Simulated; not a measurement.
# What PBE and CCSD(T) cost for Si4NH12F

Si4NH12F has 18 atoms, and is taken here as neutral and with spin multiplicity 1. A run at the CCSD(T)/def2-TZVPP level (398 basis functions) needed 18 s, on one NVIDIA H100 GPU and 4 threads of an AMD EPYC 7R13 (Zen 3). Every run below took under a minute.

Neighbour distances include: Si–Si 2.35 Å, Si–F 1.62 Å, Si–N 1.70 Å, Si–H 1.48 to 1.49 Å. No bond of normal length joins Si3NH8F and SiH4, which come within 2.91 Å. The geometry need not be a minimum. Single points, computed with an electronic-structure code.

| Method | Basis | Energy (hartree) | Correlation energy (hartree) | HOMO–LUMO gap (eV) | Wall time | Hardware | Notes |
| --- | --- | --- | --- | --- | --- | --- | --- |
| BLYP-D4 | def2-TZVPP (398 functions) | −1319.92901 | – | – | 2.6 s | 1 × NVIDIA H100 + 4 threads, AMD EPYC 7R13 (Zen 3) |  |
| PBE-D4 | def2-TZVPP (398 functions) | −1319.18509 | – | – | 2.5 s | 1 × NVIDIA H100 + 4 threads, AMD EPYC 7R13 (Zen 3) |  |
| B97M-V | def2-TZVPP (398 functions) | −1319.62032 | – | – | 3.4 s | 1 × NVIDIA H100 + 4 threads, AMD EPYC 7R13 (Zen 3) |  |
| r²SCAN-D4 | def2-TZVPP (398 functions) | −1319.77862 | – | – | 2.9 s | 1 × NVIDIA H100 + 4 threads, AMD EPYC 7R13 (Zen 3) |  |
| HF | STO-3G (58 functions) | −1301.20104 | – | – | 0.30 s | 4 threads, AMD EPYC 7R13 (Zen 3) |  |
| B3LYP-D4 | def2-TZVPP (398 functions) | −1320.08501 | – | – | 2.6 s | 1 × NVIDIA H100 + 4 threads, AMD EPYC 7R13 (Zen 3) |  |
| PBE0-D4 | def2-TZVPP (398 functions) | −1319.31315 | – | 7.03 | 2.4 s | 1 × NVIDIA H100 + 4 threads, AMD EPYC 7R13 (Zen 3) |  |
| ωB97M-V | def2-TZVPP (398 functions) | −1319.79287 | – | – | 6.0 s | 1 × NVIDIA H100 + 4 threads, AMD EPYC 7R13 (Zen 3) |  |
| B2PLYP | def2-TZVPP (398 functions) | −1319.36704 | – | – | 3.7 s | 1 × NVIDIA H100 + 4 threads, AMD EPYC 7R13 (Zen 3) | 22 frozen orbitals |
| MP2 | def2-QZVPP (754 functions) | −1317.90449 | −1.06469 | – | 7.5 s | 1 × NVIDIA H100 + 4 threads, AMD EPYC 7R13 (Zen 3) | 22 frozen orbitals |
| RPA@PBE | def2-TZVPP (398 functions) | −1318.47238 | −1.77207 | – | 7.0 s | 1 × NVIDIA H100 + 4 threads, AMD EPYC 7R13 (Zen 3) | 22 frozen orbitals |
| CCSD(T) | def2-TZVPP (398 functions) | −1317.91006 | −1.11435 | – | 18 s | 1 × NVIDIA H100 + 4 threads, AMD EPYC 7R13 (Zen 3) | 22 frozen orbitals |

No ratio to PBE-D4/def2-TZVPP is drawn for the higher levels, because of different settings or a GPU on a shared host.

The CCSD(T)/def2-TZVPP run was launched with `dft run in.yaml --threads 4 --pin off --events-out ev --progress --plain --max-ram 66560MiB --backend cuda --devices 0, --max-vram 37GiB`.

Times are wall-clock times, each measured once on a shared host, where other jobs can slow it. Other jobs may have used the GPU too. The times of the program are those of a development build of December 2026. Unless noted, its times include a search for a lower state from other starts. The results hold for the settings shown, and need not be converged.
